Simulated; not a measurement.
# What r²SCAN and CCSD(T) cost for GaSi2H4Cl

GaSi2H4Cl has 8 atoms, and is taken here as neutral and with spin multiplicity 1. A run at the CCSD(T)/def2-SVP level (106 basis functions) needed 4.2 s, on 2 threads of an Intel Xeon 6975P-C (Granite Rapids).

Neighbour distances include: Ga–Cl 2.73 Å, Ga–Si 2.59 Å, Si–Cl 2.21 Å, Si–Si 2.35 Å. Single points, run with an electronic-structure code. Hardware for each run: 2 threads of an Intel Xeon 6975P-C (Granite Rapids).

| Method | Basis | Energy (hartree) | Correlation energy (hartree) | HOMO–LUMO gap (eV) | Dipole (D) | Wall time | Notes |
| --- | --- | --- | --- | --- | --- | --- | --- |
| PBE0 | def2-TZVPD (222 functions) | −2965.85934 | – | 3.85 | 2.00 | 5.7 s | also forces |
| MP2 | def2-TZVPP (230 functions) | −2963.64338 | −0.63872 | – | – | 4.5 s | 24 frozen orbitals |
| CCSD(T) | def2-SVP (106 functions) | −2962.98090 | −0.58699 | – | – | 4.2 s | 24 frozen orbitals |

No ratio to PBE0/def2-TZVPD is drawn for MP2/def2-TZVPP or CCSD(T)/def2-SVP, since the runs differ in settings.

Another geometry was used too. Neighbour distances include: Ga–Cl 2.33 Å, Ga–Si 2.69 Å, Si–Cl 2.61 Å, Si–Si 2.35 Å. Single point, computed with an electronic-structure code. Settings: def2-SVP (106 functions); no search from other starts. r²SCAN-D4 took 1.1 s on 2 threads of an Intel Xeon 6975P-C (Granite Rapids). Result: energy −2965.79200 hartree, HOMO–LUMO gap 2.68 eV.

The CCSD(T)/def2-SVP run was launched with `dft run input.yaml --threads 2 --pin off --max-ram 4350MiB --events-out events.jsonl --progress --plain --runs-dir runs`.

Times are wall-clock times, each measured once on a shared host, where other jobs can slow it. The program was a development build of December 2026, and later builds may differ in speed. Unless noted, its times include a search for a lower state from other starts. Results belong to these settings; their convergence is not shown here.
